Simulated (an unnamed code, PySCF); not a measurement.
# The cost of calculations on C4H5F3OS

C4H5F3OS (SMILES CCC(=S)OC(F)(F)F) has 14 atoms, and is taken here as neutral and with spin multiplicity 1. A run at the CCSD(T)/def2-SVP level (155 basis functions) took 69 s in the unnamed code, on 4 threads of an Arm Neoverse V1.

Neighbour distances include: C–S 1.62 Å, C–F 1.33 Å, C–O 1.37 to 1.38 Å, C–C 1.50 to 1.54 Å. Single points, computed with the unnamed code. Each run used 4 threads of an Arm Neoverse V1.

| Method | Basis | Energy (hartree) | Correlation energy (hartree) | Wall time | Notes |
| --- | --- | --- | --- | --- | --- |
| MP2 | def2-TZVPP (360 functions) | −927.12970 | −1.80145 | 14 s | 13 frozen orbitals |
| CCSD(T) | def2-SVP (155 functions) | −926.04724 | −1.49303 | 69 s | 13 frozen orbitals |

No ratio is drawn from the two times, since the runs differ in settings.

Another geometry was used too. Neighbour distances include: C–S 1.61 Å, C–F 1.33 Å, C–O 1.34 to 1.38 Å, C–C 1.49 to 1.53 Å. NMR calculation with field gradients, computed with PySCF 2.14.0 (with in-house routines). Settings: pcSseg-1 (185 functions); density fitting; PBE0. Result: mean C shielding 81.3 ppm, mean H shielding 29.63 ppm, HOMO–LUMO gap 4.94 eV.

Neighbour distances include: C–S 1.61 Å, C–F 1.33 Å, C–O 1.34 to 1.38 Å, C–C 1.49 to 1.53 Å. Single point, computed with the unnamed code. Settings: def2-SVP (155 functions); no search from other starts. r²SCAN-D4 took 2.2 s on 4 threads of an Arm Neoverse V1. Result: energy −927.58310 hartree.

The CCSD(T)/def2-SVP run was launched with `dft run input.yaml --threads 4 --pin off --max-ram 7830MiB --events-out events.jsonl --progress --plain --runs-dir runs`.

Each time is the wall time of a single run on a host shared with other jobs, which makes it rough. The times of the unnamed code are those of a development build of December 2026. Unless noted, its times include a search for a lower state from other starts. Results belong to these settings; their convergence is not shown here.
